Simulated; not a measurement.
# Timings for GePHCl: PBE, CCSDT(Q) and more

GePHCl has 4 atoms, and is taken here as neutral and with spin multiplicity 4, which need not be its ground state. A run at the CCSDT(Q)/cc-pVDZ level (68 basis functions) took 3.7 min, on 1 thread of an Arm Neoverse V2. Every run below took under five minutes.

Neighbour distances: Ge–Cl 2.18 Å, Ge–P 2.40 Å, P–H 1.43 Å. Single points, computed with an electronic-structure code. Settings: unrestricted. Each one ran with 1 thread of an Arm Neoverse V2.

| Method | Basis | Energy (hartree) | Correlation energy (hartree) | Dipole (D) | Wall time | Notes |
| --- | --- | --- | --- | --- | --- | --- |
| PBE | cc-pVDZ (68 functions) | −2878.41653 | – | – | 2.6 s |  |
| revPBE | cc-pVDZ (68 functions) | −2878.77176 | – | – | 2.4 s |  |
| r²SCAN | cc-pVDZ (68 functions) | −2879.01221 | – | 2.32 | 7.5 s | also forces |
| HF | cc-pVDZ (68 functions) | −2876.14252 | – | – | 2.4 s |  |
| B3LYP | cc-pVDZ (68 functions) | −2879.15299 | – | – | 3.6 s |  |
| CAM-B3LYP | cc-pVDZ (68 functions) | −2879.20825 | – | – | 4.3 s |  |
| PBE0 | cc-pVDZ (68 functions) | −2878.53630 | – | 2.47 | 4.7 s | also forces |
| B2PLYP | cc-pVDZ (68 functions) | −2878.37716 | – | – | 4.4 s | 24 frozen orbitals |
| MP2 | STO-3G (37 functions) | −2843.84455 | −0.04010 | – | 0.45 s | 19 frozen orbitals |
| RPA@PBE | cc-pVDZ (68 functions) | −2876.61974 | −0.51963 | – | 4.1 s | 24 frozen orbitals |
| CCSD(T) | cc-pVDZ (68 functions) | −2876.47912 | −0.33660 | – | 14 s | 24 frozen orbitals; also forces |
| CCSDT(Q) | cc-pVDZ (68 functions) | −2876.48145 | −0.33892 | – | 3.7 min | 24 frozen orbitals |

No ratio to PBE/cc-pVDZ is drawn for the higher levels, because of different settings or searches for a lower state. CCSDT(Q)/cc-pVDZ lies 2.33 millihartree below CCSD(T)/cc-pVDZ.

The CCSDT(Q)/cc-pVDZ run was launched with `dft run in.yaml --threads 1 --pin off --events-out ev --progress --plain --max-ram 2393MiB`.

Each time is the wall time of a single run on a host shared with other jobs, which makes it rough. The times of the program are those of a development build of December 2026. Unless noted, its times include a search for a lower state from other starts. Results belong to these settings; their convergence is not shown here.
